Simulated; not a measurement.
# How long does r²SCAN take for C4H2ClF3N2?

C4H2ClF3N2 (SMILES FC(F)(F)n1cnc(Cl)c1) has 12 atoms, and is taken here as neutral and with spin multiplicity 1. A run at the r²SCAN-D4/def2-SVP level (154 basis functions) took 7.5 s, on 2 threads of an Intel Xeon at 2.5 GHz (Skylake/Cascade Lake). Every run below took under ten seconds.

Neighbour distances include: C–Cl 1.69 Å, C–F 1.33 to 1.34 Å, C–N 1.29 to 1.40 Å, C–C 1.37 Å. Single points, computed with an electronic-structure code. Each one ran with 2 threads of an Intel Xeon at 2.5 GHz (Skylake/Cascade Lake).

| Method | Basis | Energy (hartree) | HOMO–LUMO gap (eV) | Wall time | Notes |
| --- | --- | --- | --- | --- | --- |
| r²SCAN-D4 | def2-SVP (154 functions) | −1022.00064 | 4.95 | 7.5 s | no search from other starts |
| HF | STO-3G (56 functions) | −1006.94042 | – | 1.5 s |  |

No cost ratio is given, since the runs differ in settings.

The r²SCAN-D4/def2-SVP run was launched with `dft run input.yaml --threads 2 --pin off --max-ram 5220MiB --events-out events.jsonl --progress --plain --runs-dir runs`.

Each time is the wall time of a single run on a host shared with other jobs, which makes it rough. The program was a development build of December 2026, and later builds may differ in speed. Unless noted, its times include a search for a lower state from other starts. Results belong to these settings; their convergence is not shown here.
